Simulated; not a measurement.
# The cost of calculations on Li12F12

Li12F12 has 24 atoms, and is taken here as neutral and with spin multiplicity 3, which need not be its ground state. A run at the PBE0-D4/def2-SVP level (276 basis functions) took 1.9 min, on 4 threads of an Arm Neoverse V2.

Neighbour distances: Li–F 1.78 to 2.08 Å, Li–Li 2.44 to 3.13 Å. Single points, computed with an electronic-structure code. Settings: def2-SVP (276 functions); unrestricted; no search from other starts. Each run used 4 threads of an Arm Neoverse V2.
- PBE-D4 (started from an earlier run): 38 s; energy −1287.46763 hartree
- PBE0-D4: 1.9 min; energy −1287.46134 hartree

No ratio is drawn from the two times, since the runs differ in settings.

The PBE0-D4 run was launched with `dft run in.yaml --threads 4 --pin off --events-out ev --progress --plain --max-ram 6963MiB`.

Each time is the wall time of a single run on a shared host, where other jobs can slow it. The times of the program are those of a development build of December 2026. The results hold for the settings shown, and need not be converged.
